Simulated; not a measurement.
# AuTl2F3: results and run times by method

The system is a crystal of composition AuTl2F3. A run at the r²SCAN level (6 atoms, 12×12×4 k mesh) needed 27 s, on 1 thread of an Intel Xeon Platinum 8488C (Sapphire Rapids).

Starting cell: 6 atoms, space group P-3m1, edges of 3.833, 3.833 and 9.389 Å, angles of 90°, 90° and 120°, 19.91 Å³ per atom. Relaxation of cell and atoms, run with an electronic-structure code. Settings: plane waves to 420 eV with PAW; a 4×4×2 k mesh; no spin polarisation. PBE took 11 s on 1 thread of an Intel Xeon Platinum 8488C (Sapphire Rapids). Result: relaxed volume 20.00 Å³/atom, gap 0.48 eV.

Another cell: 6 atoms, space group P-3m1, edges of 4.021, 4.021 and 10.427 Å, angles of 90°, 90° and 120°, 24.33 Å³ per atom. Single point with forces and stress, run with an electronic-structure code. Settings: plane waves to 500 eV with PAW; a 12×12×4 k mesh; no spin polarisation. r²SCAN took 27 s on 1 thread of an Intel Xeon Platinum 8488C (Sapphire Rapids). Result: gap 2.80 eV, pressure −2.1 GPa, largest force 0.158 eV/Å.

The r²SCAN run was launched with `dft run input.yaml --threads 1 --pin off --max-ram 2560MiB --backend cpu --events-out ev --progress --plain --runs-dir out`.

Each time is the wall time of a single run on a host shared with other jobs, which makes it rough. The program was a development build of December 2026, and later builds may differ in speed. Gaps are read on the k mesh, which can miss the band edges. The results hold for the settings shown, and need not be converged.
